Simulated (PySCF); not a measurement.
# C3H4Cl2: results and run times by method

C3H4Cl2 (SMILES C=C(Cl)CCl) has 9 atoms, and is taken here as neutral and with spin multiplicity 1. A TDDFT calculation at the PBE0/def2-SVPD level (146 basis functions) took 14 s in PySCF, on 1 thread of an Arm Neoverse V1.

Neighbour distances: C–Cl 1.74 to 1.78 Å, C–C 1.32 to 1.50 Å, C–H 1.07 to 1.09 Å. TDDFT calculation with polarisability and fields on a grid, run with PySCF 2.14.0 (with in-house routines). Settings: def2-SVPD (146 functions); density fitting. PBE0 (6 singlets and 2 triplets) took 14 s on 1 thread of an Arm Neoverse V1. Result: lowest singlet excitation 6.38 eV, HOMO–LUMO gap 7.37 eV.

Another geometry was used too. Neighbour distances: C–Cl 1.74 to 1.78 Å, C–C 1.33 to 1.50 Å, C–H 1.09 to 1.10 Å. TDDFT calculation with polarisability, computed with PySCF 2.14.0 (with in-house routines). Settings: def2-SVPD (146 functions); density fitting; continuum solvent, water. CAM-B3LYP (6 singlets) took 28 s on 1 thread of an Intel Xeon at 2.5 GHz. Result: lowest singlet excitation 6.52 eV, HOMO–LUMO gap 9.77 eV.

Times are wall-clock times, each measured once on a shared host, where other jobs can slow it. The results hold for the settings shown, and need not be converged.
